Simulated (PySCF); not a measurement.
# What PBE and B3LYP cost for C7H6F3NO2S

C7H6F3NO2S (SMILES O=S(=O)(Nc1ccccc1)C(F)(F)F) has 20 atoms, and is taken here as neutral and with spin multiplicity 1. An NMR calculation at the B3LYP/pcSseg-1 level (275 basis functions) finished in 94 s in PySCF, on 1 thread of an Intel Xeon at 2.3 GHz. Every run below took under five minutes.

Neighbour distances include: S–O 1.42 Å, N–S 1.64 Å, C–S 1.90 Å, C–F 1.32 to 1.34 Å. NMR calculations, computed with PySCF 2.14.0 (with in-house routines). Settings: pcSseg-1 (275 functions); density fitting. Each run used 1 thread of an Intel Xeon at 2.3 GHz.

| Method | Mean C shielding (ppm) | Mean H shielding (ppm) | HOMO–LUMO gap (eV) | Wall time | Notes |
| --- | --- | --- | --- | --- | --- |
| PBE | 52.7 | 24.45 | 4.54 | 2.2 min |  |
| B3LYP | 49.7 | 24.63 | 6.09 | 94 s |  |
| PBE0 | 55.7 | 24.40 | 6.49 | 1.9 min | also fields on a grid |

With matching settings and hardware, B3LYP took about 0.72 times as long as PBE. A ratio under one can come from fewer iterations or a quieter host. No ratio to PBE is drawn for PBE0, since the runs differ in settings.

Each time is the wall time of a single run on a host shared with other jobs, which makes it rough. The results hold for the settings shown, and need not be converged.
